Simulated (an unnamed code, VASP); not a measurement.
# How long does G₀W₀@r²SCAN take for PbSe?

The system is a crystal of composition PbSe. A run at the G₀W₀@r²SCAN level (4 atoms, 4×4×4 k mesh) took 13 min in the unnamed code, on 2 threads of an Arm Neoverse N1.

Cell: 4 atoms, space group I4/mmm, edges of 7.225, 4.347 and 7.225 Å, angles of 72.5°, 35° and 72.5°, 30.89 Å³ per atom. Single points, computed with the unnamed code. Settings: no spin polarisation.

| Method | Basis | k mesh | Gap (eV) | Pressure (GPa) | Largest force (eV/Å) | Wall time | Hardware | Notes |
| --- | --- | --- | --- | --- | --- | --- | --- | --- |
| PBE | PAW, 420 eV | 4×4×4 | 0.61 | 1.8 | 0.067 | 0.80 s | 4 threads, AMD EPYC 9R45 (Zen 5) | also forces and stress |
| r²SCAN | PAW, 500 eV | 6×6×6 | 0.83 | 0.9 | 0.017 | 31 s | 2 threads, Arm Neoverse V1 | also forces, stress and bands on a path |
| HSE06 | PAW, 420 eV | 4×4×4 | 1.12 | 0.6 | 0.152 | 34 s | 4 threads, AMD EPYC 9R45 (Zen 5) | also forces and stress |
| PBE0 | PAW, 420 eV | 4×4×4 | 1.75 | 0.6 | 0.162 | 6.0 min | 2 threads, Arm Neoverse V1 | also forces, stress and bands on a path |
| G₀W₀@r²SCAN | PAW, 500 eV | 4×4×4 | 0.92 | – | – | 13 min | 2 threads, Arm Neoverse N1 | 200 empty bands; screening to 80 eV; contour deformation |

No ratio to PBE is drawn for the higher levels, because of different hardware or settings or a very short run. From PBE to HSE06 the gap goes from 0.61 to 1.12 eV. The 0.92 eV of G₀W₀@r²SCAN is a quasiparticle gap; its starting point has 0.83 eV.

The cell is the same as above. Single points with forces, stress and fields on a grid, computed with VASP 6.6.1. Settings: plane waves to 520 eV with PAW (Pb_d, Se); no spin polarisation.

| Method | k mesh | Gap (eV) | Pressure (GPa) | Largest force (eV/Å) |
| --- | --- | --- | --- | --- |
| PBE | 6×6×6 | 0.60 | 1.9 | 0.145 |
| r²SCAN+rVV10 | 6×6×6 | 0.77 | 0.2 | 0.026 |
| PBE0 | 4×4×4 | 1.77 | 0.5 | 0.158 |

From PBE to r²SCAN+rVV10 the gap goes from 0.60 to 0.77 eV.

Starting cell: 8 atoms, edges of 12.240, 4.308 and 4.313 Å, angles of 90°, 28.43 Å³ per atom. Relaxation of cell and atoms, computed with the unnamed code. Settings: plane waves to 500 eV with PAW; a 2×6×6 k mesh; no spin polarisation. r²SCAN+rVV10 took 91 s on 4 threads of an Arm Neoverse V1. Result: relaxed volume 28.97 Å³/atom, gap 0.57 eV.

The G₀W₀@r²SCAN run was launched with `dft run input.yaml --threads 2 --pin off --max-ram 3686MiB --backend cpu --events-out ev --progress --plain --runs-dir out`.

Times are wall-clock times, each measured once on a host shared with other jobs, which makes it rough. The times of the unnamed code are those of a development build of December 2026. Gaps are read on the k mesh, which can miss the band edges. The results hold for the settings shown, and need not be converged.
